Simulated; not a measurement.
# What r²SCAN and CCSD(T) cost for C2H5BF2

C2H5BF2 (SMILES FBCCF) has 10 atoms, and is taken here as neutral and with spin multiplicity 1. A run at the CCSD(T)/def2-SVP level (95 basis functions) took 9.0 s, on 2 threads of an AMD EPYC 7R43 (Zen 3). Every run below took under ten seconds.

Neighbour distances include: C–F 1.37 Å, B–F 1.33 Å, C–C 1.51 Å, B–C 1.56 Å. Single points, run with an electronic-structure code. Each run used 2 threads of an AMD EPYC 7R43 (Zen 3).
- MP2 (def2-TZVPP, 225 functions; 5 frozen orbitals): 5.4 s; energy −303.32798 hartree, correlation energy −0.93701 hartree
- CCSD(T) (def2-SVP, 95 functions; 5 frozen orbitals): 9.0 s; energy −302.81262 hartree, correlation energy −0.78696 hartree

No ratio is drawn from the two times, since the runs differ in settings.

Another geometry was used too. Neighbour distances include: C–F 1.38 Å, B–F 1.31 Å, C–C 1.52 Å, B–C 1.58 Å. Single point, run with an electronic-structure code. Settings: def2-SVP (95 functions); no search from other starts. r²SCAN-D4 took 1.7 s on 2 threads of an AMD EPYC 7R43 (Zen 3). Result: energy −303.41509 hartree, HOMO–LUMO gap 6.33 eV.

The CCSD(T)/def2-SVP run was launched with `dft run input.yaml --threads 2 --pin off --max-ram 5220MiB --events-out events.jsonl --progress --plain --runs-dir runs`.

Times are wall-clock times, each measured once on a host shared with other jobs, which makes it rough. The times of the program are those of a development build of December 2026. Unless noted, its times include a search for a lower state from other starts. Results belong to these settings; their convergence is not shown here.
